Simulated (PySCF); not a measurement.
# How long does PBE0 take for C13H16O2?

C13H16O2 (SMILES O=C(OC1CCCCC1)c1ccccc1) has 31 atoms, and is taken here as neutral and with spin multiplicity 1. An NMR calculation at the PBE0/pcSseg-2 level (764 basis functions) finished in 67 s in PySCF, on 2 threads of an Arm Neoverse V2. Every run below took under five minutes.

Neighbour distances: C–O 1.21 to 1.43 Å, C–C 1.39 to 1.53 Å, C–H 1.09 to 1.10 Å. NMR calculations, computed with PySCF 2.14.0 (with in-house routines). Settings: pcSseg-2 (764 functions); density fitting. Each run used 2 threads of an Arm Neoverse V2.

| Method | Mean C shielding (ppm) | Mean H shielding (ppm) | HOMO–LUMO gap (eV) | Wall time |
| --- | --- | --- | --- | --- |
| KT3 | 91.7 | 27.58 | 4.26 | 38 s |
| PBE0 | 88.5 | 27.43 | 6.17 | 67 s |

No ratio is drawn from the two times, since the runs differ in settings.

Each time is the wall time of a single run on a shared host, where other jobs can slow it. The results hold for the settings shown, and need not be converged.
